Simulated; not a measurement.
# C7H19NO3Ti: results and run times by method

C7H19NO3Ti has 31 atoms, and is taken here as neutral and with spin multiplicity 3, which need not be its ground state. A run at the PBE0-D4/def2-SVP level (280 basis functions) finished in 85 s, on 4 threads of an Arm Neoverse V1. Every run below took under five minutes.

Neighbour distances include: Ti–O 1.80 Å, Ti–N 1.90 Å, Ti–C 2.84 Å, C–O 1.39 Å. Single points, run with an electronic-structure code. Settings: def2-SVP (280 functions); unrestricted; no search from other starts. Each run used 4 threads of an Arm Neoverse V1.

| Method | Energy (hartree) | Wall time | Notes |
| --- | --- | --- | --- |
| PBE-D4 | −1406.70601 | 45 s | started from an earlier run |
| r²SCAN-D4 | −1407.25580 | 1.7 min | started from an earlier run |
| PBE0-D4 | −1406.76783 | 85 s |  |

No ratio to PBE-D4 is drawn for r²SCAN-D4 or PBE0-D4, because of different settings or a start from an earlier run.

The PBE0-D4 run was launched with `dft run in.yaml --threads 4 --pin off --events-out ev --progress --plain --max-ram 6963MiB`.

Times are wall-clock times, each measured once on a host shared with other jobs, which makes it rough. The times of the program are those of a development build of December 2026. Results belong to these settings; their convergence is not shown here.
